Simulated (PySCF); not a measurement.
# Timings for C8H9F3: mPW1PW91 and PBE0

C8H9F3 (SMILES FC(F)=C(F)C1CC2CCC21) has 20 atoms, and is taken here as neutral and with spin multiplicity 1. An NMR calculation at the PBE0/pcSseg-1 level (232 basis functions) needed 37 s in PySCF, on 2 threads of an Intel Xeon Platinum 8259CL (Cascade Lake).

Neighbour distances: C–F 1.31 to 1.34 Å, C–C 1.33 to 1.56 Å, C–H 1.10 Å. NMR calculations, computed with PySCF 2.14.0 (with in-house routines). Settings: density fitting. Each one ran with 2 threads of an Intel Xeon Platinum 8259CL (Cascade Lake).

| Method | Basis | Mean C shielding (ppm) | Mean H shielding (ppm) | HOMO–LUMO gap (eV) | Wall time | Notes |
| --- | --- | --- | --- | --- | --- | --- |
| PBE0 | pcSseg-1 (232 functions) | 123.6 | 28.75 | 7.54 | 37 s | also field gradients |
| mPW1PW91 | pcSseg-2 (522 functions) | 120.8 | 28.70 | 7.29 | 2.4 min |  |

No cost ratio is given, since the runs differ in settings.

Times are wall-clock times, each measured once on a host shared with other jobs, which makes it rough. Results belong to these settings; their convergence is not shown here.
